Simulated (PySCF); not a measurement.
# Timings for C11H14: ωB97X-D and B3LYP

C11H14 (SMILES CC(C)c1cccc2c1CC2) has 25 atoms, and is taken here as neutral and with spin multiplicity 1. A run at the B3LYP/6-31G* level (182 basis functions) took 51 s in PySCF, on 1 thread of an AMD EPYC. Every run below took under five minutes.

Neighbour distances: C–C 1.37 to 1.56 Å, C–H 1.08 to 1.10 Å. NMR calculation, computed with PySCF 2.14.0 (with in-house routines). Settings: 6-31G* (182 functions); density fitting. ωB97X-D took 2.1 min on 1 thread of an AMD EPYC. Result: mean C shielding 114.7 ppm, mean H shielding 29.32 ppm, HOMO–LUMO gap 10.30 eV.

The geometry is the same as above. Single point, computed with PySCF 2.14.0 (with in-house routines). Settings: 6-31G* (182 functions); density fitting. B3LYP took 51 s on 1 thread of an AMD EPYC. Result: energy −427.56482 hartree, HOMO–LUMO gap 6.40 eV, dipole 0.50 D.

Each time is the wall time of a single run on a host shared with other jobs, which makes it rough. Results belong to these settings; their convergence is not shown here.
